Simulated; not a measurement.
The cost of calculations on GePHF

GePHF has 4 atoms, and is taken here as neutral and with spin multiplicity 4, which need not be its ground state. A run at the CCSDT(Q)/cc-pVDZ level (64 basis functions) finished in 15 s, on one NVIDIA H100 GPU and 2 threads of an AMD EPYC 7R13 (Zen 3). Every run below took under a minute.

Neighbour distances: Ge–P 2.42 Å, Ge–F 1.76 Å, P–H 1.43 Å. Single points, run with an electronic-structure code. Settings: cc-pVDZ (64 functions); unrestricted.

Method    Energy (hartree)  Correlation energy (hartree)  Wall time  Hardware                                            Notes
BLYP      −2518.74994       –                             1.5 s      1 thread, AMD EPYC 7R13 (Zen 3)
PBE       −2518.13378       –                             1.6 s      1 thread, AMD EPYC 7R13 (Zen 3)
r²SCAN    −2518.62375       –                             4.5 s      1 thread, AMD EPYC 7R13 (Zen 3)
HF        −2516.06123       –                             1.5 s      1 thread, AMD EPYC 7R13 (Zen 3)
B3LYP     −2518.76123       –                             2.7 s      1 thread, AMD EPYC 7R13 (Zen 3)
PBE0      −2518.21402       –                             4.0 s      1 thread, AMD EPYC 7R13 (Zen 3)
ωB97M-V   −2518.53394       –                             12 s       1 thread, AMD EPYC 7R13 (Zen 3)
B2PLYP    −2518.07692       –                             4.4 s      1 thread, AMD EPYC 7R13 (Zen 3)                     20 frozen orbitals
RPA@PBE   −2516.59410       −0.58139                      3.3 s      1 thread, AMD EPYC 7R13 (Zen 3)                     20 frozen orbitals
CCSD(T)   −2516.44304       −0.38181                      6.0 s      1 thread, AMD EPYC 7R13 (Zen 3)                     20 frozen orbitals
CCSDT(Q)  −2516.44540       −0.38416                      15 s       1 × NVIDIA H100 + 2 threads, AMD EPYC 7R13 (Zen 3)  20 frozen orbitals

No ratio to PBE is drawn for the higher levels, because of different hardware or searches for a lower state. CCSDT(Q) lies 2.36 millihartree below CCSD(T). A busy host probably lengthened the run of PBE0.

The CCSDT(Q) run was launched with:
    dft run in.yaml --threads 2 --pin off --events-out ev --progress --plain --max-ram 15360MiB --backend cuda --devices 0, --max-vram 18GiB

Each time is the wall time of a single run on a shared host, where other jobs can slow it. Other jobs may have used the GPU too. The program was a development build of December 2026, and later builds may differ in speed. Unless noted, its times include a search for a lower state from other starts. Results belong to these settings; their convergence is not shown here.
